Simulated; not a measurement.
# How long does CCSD(T) take for LiAlSiH4?

LiAlSiH4 has 7 atoms, and is taken here as neutral and with spin multiplicity 1. A run at the CCSD(T)/def2-TZVPP level (159 basis functions) took 13 s, on 2 threads of an Arm Neoverse V1.

Neighbour distances: Al–Si 2.40 Å, Li–Si 2.46 Å, Si–H 1.50 Å, Al–H 1.60 Å. Single points, computed with an electronic-structure code. Settings: def2-TZVPP (159 functions). Each one ran with 2 threads of an Arm Neoverse V1.

| Method | Energy (hartree) | Correlation energy (hartree) | HOMO–LUMO gap (eV) | Wall time | Notes |
| --- | --- | --- | --- | --- | --- |
| PBE-D4 | −541.51504 | – | – | 1.6 s |  |
| r²SCAN-D4 | −541.76799 | – | – | 3.5 s |  |
| B3LYP-D4 | −541.89432 | – | – | 2.4 s |  |
| PBE0-D4 | −541.57358 | – | 3.83 | 2.2 s |  |
| ωB97M-V | −541.76569 | – | – | 9.0 s |  |
| CCSD(T) | −540.92323 | −0.31119 | – | 13 s | 10 frozen orbitals |

On like hardware and at like settings, r²SCAN-D4 took about 2.1 times as long as PBE-D4, ωB97M-V about 5.5 times and CCSD(T) about 7.6 times.

Neighbour distances at the start: Al–Si 2.39 Å, Li–Si 2.45 Å, Si–H 1.52 to 1.56 Å, Al–H 1.58 to 1.59 Å. Geometry optimisations, computed with an electronic-structure code.

| Method | Basis | Energy (hartree) | Dipole (D) | Wall time | Hardware |
| --- | --- | --- | --- | --- | --- |
| r²SCAN | STO-3G (27 functions) | −535.37228 | 2.73 | 22 s | 1 thread, Arm Neoverse V2 |
| PBE0-D4 | def2-TZVP (112 functions) | −541.57262 | 7.28 | 26 s | 2 threads, Arm Neoverse V1 |

No cost ratio is given, since the runs differ in hardware and settings.

The CCSD(T)/def2-TZVPP run was launched with `dft run in.yaml --threads 2 --pin off --events-out ev --progress --plain --max-ram 4352MiB`.

Times are wall-clock times, each measured once on a shared host, where other jobs can slow it. The program was a development build of December 2026, and later builds may differ in speed. Unless noted, its times include a search for a lower state from other starts. The results hold for the settings shown, and need not be converged.
